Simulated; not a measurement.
# Timings for SiH3S2Cl: revPBE and ωB97X

SiH3S2Cl (SMILES SS[SiH2]Cl) has 7 atoms, and is taken here as neutral and with spin multiplicity 3, which need not be its ground state. A run at the ωB97X/def2-TZVPD level (208 basis functions) needed 37 s, on 2 threads of an Intel Xeon 6975P-C (Granite Rapids). Every run below took under a minute.

Neighbour distances include: S–S 2.06 Å, Si–Cl 2.05 Å, Si–S 2.13 Å, S–H 1.35 Å. Single point with forces, run with an electronic-structure code. Settings: def2-TZVP (166 functions); unrestricted. revPBE-D3(BJ) took 5.5 s on 2 threads of an Intel Xeon 6975P-C (Granite Rapids). Result: energy −1547.60371 hartree, dipole 0.59 D.

Another geometry was used too. Neighbour distances include: S–S 2.15 Å, Si–Cl 1.99 Å, Si–S 2.39 Å, S–H 1.37 Å. No bond of normal length joins SiH2S2Cl and H, which come within 1.89 Å. The geometry need not be a minimum. Single point, run with an electronic-structure code. Settings: def2-TZVPD (208 functions); unrestricted. ωB97X took 37 s on 2 threads of an Intel Xeon 6975P-C (Granite Rapids). Result: energy −1547.81443 hartree.

The ωB97X/def2-TZVPD run was launched with `dft run in.yaml --threads 2 --pin off --events-out ev --progress --plain --max-ram 4352MiB`.

Each time is the wall time of a single run on a shared host, where other jobs can slow it. The program was a development build of December 2026, and later builds may differ in speed. Unless noted, its times include a search for a lower state from other starts. Results belong to these settings; their convergence is not shown here.
